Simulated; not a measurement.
# CH3F3SSi at 8 levels of theory: results, times and hardware

CH3F3SSi (SMILES F[Si](F)(F)CS) has 9 atoms, and is taken here as neutral and with spin multiplicity 1. A run at the CCSD(T)/def2-TZVPP level (250 basis functions) finished in 3.9 min, on 4 threads of an Arm Neoverse V1.

Neighbour distances include: Si–F 1.57 to 1.58 Å, C–S 1.81 Å, Si–C 1.84 Å, S–H 1.34 Å. Single points, run with an electronic-structure code. Each one ran with 4 threads of an Arm Neoverse V1.

| Method | Basis | Energy (hartree) | Correlation energy (hartree) | HOMO–LUMO gap (eV) | Dipole (D) | Wall time | Notes |
| --- | --- | --- | --- | --- | --- | --- | --- |
| PBE-D4 | def2-TZVPP (250 functions) | −1026.86615 | – | 5.03 | 2.59 | 2.7 s | also forces |
| r²SCAN-D4 | def2-TZVPP (250 functions) | −1027.32774 | – | 5.67 | 2.66 | 5.5 s | also forces |
| PBE0-D4 | def2-TZVPP (250 functions) | −1026.93300 | – | 7.24 | – | 3.5 s |  |
| ωB97M-V | def2-TZVPP (250 functions) | −1027.39579 | – | 11.25 | 2.65 | 12 s | also forces |
| ωB97X-V | def2-TZVPP (250 functions) | −1027.30294 | – | 11.73 | – | 8.5 s |  |
| B2PLYP | def2-TZVPP (250 functions) | −1027.08755 | – | – | – | 6.5 s | 14 frozen orbitals |
| MP2 | def2-QZVPP (458 functions) | −1026.15351 | −1.31491 | – | – | 22 s | 14 frozen orbitals |
| CCSD(T) | def2-TZVPP (250 functions) | −1026.07798 | −1.27688 | – | – | 3.9 min | 14 frozen orbitals |

On like hardware and at like settings, r²SCAN-D4/def2-TZVPP took about 2.0 times as long as PBE-D4/def2-TZVPP, and ωB97M-V/def2-TZVPP about 4.4 times. No ratio to PBE-D4/def2-TZVPP is drawn for the other higher levels, since the runs differ in settings.

The CCSD(T)/def2-TZVPP run was launched with `dft run in.yaml --threads 4 --pin off --events-out ev --progress --plain --max-ram 10444MiB`.

Each time is the wall time of a single run on a host shared with other jobs, which makes it rough. The program was a development build of December 2026, and later builds may differ in speed. Unless noted, its times include a search for a lower state from other starts. The results hold for the settings shown, and need not be converged.
